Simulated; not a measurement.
HfN2 at 10 levels of theory: results, times and hardware

HfN2 has 3 atoms, and is taken here with a charge of +1 and with spin multiplicity 4, which need not be its ground state. A run at the CCSDT(Q)/def2-TZVPP level (118 basis functions) finished in 1.9 min, on one NVIDIA H100 GPU and 2 threads of an AMD EPYC 7R13 (Zen 3). Every run below took under five minutes.

Neighbour distances: Hf–N 2.20 Å, N–N 1.14 Å. Single points, computed with an electronic-structure code. Settings: def2-TZVPP (118 functions); unrestricted; core potential.

Method    Energy (hartree)  Correlation energy (hartree)  Wall time  Hardware                                            Notes
PBE       −157.10134        –                             15 s       1 × NVIDIA H100 + 2 threads, AMD EPYC 7R13 (Zen 3)
r²SCAN    −157.17002        –                             13 s       1 × NVIDIA H100 + 2 threads, AMD EPYC 7R13 (Zen 3)
HF        −156.12841        –                             11 s       1 thread, AMD EPYC 7R13 (Zen 3)
B3LYP     −157.21034        –                             12 s       1 × NVIDIA H100 + 2 threads, AMD EPYC 7R13 (Zen 3)
PBE0      −157.06226        –                             11 s       1 × NVIDIA H100 + 2 threads, AMD EPYC 7R13 (Zen 3)
ωB97M-V   −157.09100        –                             14 s       1 × NVIDIA H100 + 2 threads, AMD EPYC 7R13 (Zen 3)
B2PLYP    −156.95218        –                             12 s       1 × NVIDIA H100 + 2 threads, AMD EPYC 7R13 (Zen 3)  6 frozen orbitals
RPA@PBE   −156.76283        −0.67395                      9.5 s      1 × NVIDIA H100 + 2 threads, AMD EPYC 7R13 (Zen 3)  6 frozen orbitals
CCSD(T)   −156.56365        −0.43524                      44 s       1 × NVIDIA H100 + 2 threads, AMD EPYC 7R13 (Zen 3)  6 frozen orbitals
CCSDT(Q)  −156.56599        −0.43757                      1.9 min    1 × NVIDIA H100 + 2 threads, AMD EPYC 7R13 (Zen 3)  6 frozen orbitals

No ratio to PBE is drawn for the higher levels, because of searches for a lower state. CCSDT(Q) lies 2.34 millihartree below CCSD(T).

The CCSDT(Q) run was launched with:
    dft run in.yaml --threads 2 --pin off --events-out ev --progress --plain --max-ram 24576MiB --backend cuda --devices 0, --max-vram 18GiB

Times are wall-clock times, each measured once on a host shared with other jobs, which makes it rough. Other jobs may have used the GPU too. The program was a development build of December 2026, and later builds may differ in speed. Unless noted, its times include a search for a lower state from other starts. Results belong to these settings; their convergence is not shown here.
